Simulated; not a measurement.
# Timings for C14H6F6O3: PBE and PBE0

C14H6F6O3 has 29 atoms, and is taken here with a charge of +1 and with spin multiplicity 2. A run at the PBE0-D4/def2-TZVP level (749 basis functions) took 7.5 s, on one NVIDIA H100 GPU and 2 threads of an AMD EPYC 7R13 (Zen 3). Every run below took under ten seconds.

Neighbour distances: C–F 1.34 Å, C–O 1.36 Å, C–C 1.37 to 1.49 Å, C–H 1.09 Å. Single points, run with an electronic-structure code. Settings: def2-TZVP (749 functions); unrestricted; no search from other starts; density fitting. Each one ran with one NVIDIA H100 GPU and 2 threads of an AMD EPYC 7R13 (Zen 3).

| Method | Energy (hartree) | Wall time | Notes |
| --- | --- | --- | --- |
| PBE-D4 | −1360.69478 | 9.6 s | started from an earlier run |
| PBE0-D4 | −1360.69454 | 7.5 s |  |

No cost ratio is given, since the runs differ in settings.

The PBE0-D4 run was launched with `dft run in.yaml --threads 2 --pin off --events-out ev --progress --plain --max-ram 20480MiB --backend cuda --devices 0, --max-vram 18GiB`.

Each time is the wall time of a single run on a shared host, where other jobs can slow it. Other jobs may have used the GPU too. The times of the program are those of a development build of December 2026. Results belong to these settings; their convergence is not shown here.
